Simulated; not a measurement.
# Sr8O8: results and run times by method

Sr8O8 has 16 atoms, and is taken here with a charge of +1 and with spin multiplicity 2. A run at the PBE0-D4/def2-SVP level (296 basis functions) took 3.2 min, on 4 threads of an Arm Neoverse V1. Every run below took under ten minutes.

Neighbour distances: Sr–Sr 3.39 to 4.82 Å, Sr–O 2.29 to 2.45 Å. Single points, run with an electronic-structure code. Settings: def2-SVP (296 functions); no search from other starts; core potential. Each one ran with 4 threads of an Arm Neoverse V1.
- PBE-D4 (unrestricted; started from an earlier run): 2.7 min; energy −847.19511 hartree
- PBE0-D4 (unrestricted): 3.2 min; energy −847.05773 hartree
- ωB97 (restricted open-shell; also forces): 2.8 min; energy −847.65628 hartree

No ratio to PBE-D4 is drawn for PBE0-D4 or ωB97, since the runs differ in settings.

The starting geometry is the same as above. Geometry optimisation, run with an electronic-structure code. Settings: def2-SVP (296 functions); unrestricted; no search from other starts; core potential. r²SCAN-D4 took 8.9 min on 4 threads of an Arm Neoverse V1. Result: energy −847.62760 hartree.

The PBE0-D4 run was launched with `dft run in.yaml --threads 4 --pin off --events-out ev --progress --plain --max-ram 6963MiB`.

Each time is the wall time of a single run on a shared host, where other jobs can slow it. The times of the program are those of a development build of December 2026. Results belong to these settings; their convergence is not shown here.
